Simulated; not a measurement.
# What PBE and CCSD(T) cost for CH5ClZn

CH5ClZn has 8 atoms, and is taken here as neutral and with spin multiplicity 1. A run at the CCSD(T)/def2-TZVPP level (207 basis functions) finished in 68 s, on 4 threads of an Intel Xeon at 2.5 GHz. Every run below took under five minutes.

Neighbour distances: Zn–Cl 2.11 Å, Zn–H 1.52 Å, C–H 1.09 Å. No bond of normal length joins ZnHCl and CH4, which come within 3.00 Å. The geometry need not be a minimum. Single points, computed with an electronic-structure code. Each one ran with 4 threads of an Intel Xeon at 2.5 GHz.

| Method | Basis | Energy (hartree) | Correlation energy (hartree) | HOMO–LUMO gap (eV) | Wall time | Notes |
| --- | --- | --- | --- | --- | --- | --- |
| BLYP-D4 | def2-TZVPP (207 functions) | −2280.84580 | – | – | 2.5 s |  |
| PBE-D4 | def2-TZVPP (207 functions) | −2280.26587 | – | – | 2.6 s |  |
| B97M-V | def2-TZVPP (207 functions) | −2280.31467 | – | – | 8.5 s |  |
| r²SCAN-D4 | def2-TZVPP (207 functions) | −2280.71460 | – | – | 4.1 s |  |
| HF | STO-3G (37 functions) | −2252.14725 | – | – | 0.81 s |  |
| B3LYP-D4 | def2-TZVPP (207 functions) | −2280.86871 | – | – | 4.3 s |  |
| PBE0-D4 | def2-TZVPP (207 functions) | −2280.33290 | – | 8.23 | 4.0 s |  |
| ωB97M-V | def2-TZVPP (207 functions) | −2280.62710 | – | – | 8.5 s |  |
| B2PLYP | def2-TZVPP (207 functions) | −2280.33197 | – | – | 6.0 s | 15 frozen orbitals |
| MP2 | def2-QZVPP (377 functions) | −2279.18444 | −0.96771 | – | 23 s | 15 frozen orbitals |
| RPA@PBE | def2-TZVPP (207 functions) | −2279.42431 | −1.32472 | – | 5.0 s | 15 frozen orbitals |
| CCSD(T) | def2-TZVPP (207 functions) | −2279.08151 | −0.92193 | – | 68 s | 15 frozen orbitals |

At the same numerical settings on the same kind of machine, B2PLYP/def2-TZVPP took about 2.3 times as long as PBE-D4/def2-TZVPP, RPA@PBE/def2-TZVPP about 1.9 times and CCSD(T)/def2-TZVPP about 26 times. No ratio to PBE-D4/def2-TZVPP is drawn for MP2/def2-QZVPP, since the runs differ in settings.

The CCSD(T)/def2-TZVPP run was launched with `dft run in.yaml --threads 4 --pin off --events-out ev --progress --plain --max-ram 9574MiB`.

Times are wall-clock times, each measured once on a shared host, where other jobs can slow it. The times of the program are those of a development build of December 2026. Unless noted, its times include a search for a lower state from other starts. Results belong to these settings; their convergence is not shown here.
